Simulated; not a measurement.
How long does r²SCAN take for FeCo3?

The system is a crystal of composition FeCo3. A run at the r²SCAN level (4 atoms, 24×24×6 k mesh) took 4.3 min, on 4 threads of an Intel Xeon at 2.7 GHz.

Cell: 4 atoms, space group P-6m2, edges of 2.496, 2.496 and 8.217 Å, angles of 90°, 90° and 120°, 11.09 Å³ per atom. Single points with forces, stress, bands on a path, DOS, Bader charges and populations, computed with an electronic-structure code. Settings: a 24×24×6 k mesh; spin-polarised. Hardware for each run: 4 threads of an Intel Xeon at 2.7 GHz.

Method  Basis        Gap (eV)  Pressure (GPa)  Largest force (eV/Å)  Net moment (μB)  Wall time  Notes
PBE     PAW, 420 eV  none      0.0             0.002                 7.23             74 s       started from an earlier run; also fields on a grid
PBEsol  PAW, 420 eV  none      −9.9            0.017                 7.19             2.5 min    also fields on a grid
r²SCAN  PAW, 500 eV  none      −1.6            0.239                 8.08             4.3 min

No ratio to PBE is drawn for r²SCAN, since the runs differ in settings.

The r²SCAN run was launched with:
    dft run input.yaml --threads 4 --pin off --max-ram 8192MiB --backend cpu --events-out ev --progress --plain --runs-dir out

Each time is the wall time of a single run on a host shared with other jobs, which makes it rough. The program was a development build of December 2026, and later builds may differ in speed. With spin, its times can include a search for a lower state. Some runs may not have reached the lowest state. The results hold for the settings shown, and need not be converged.
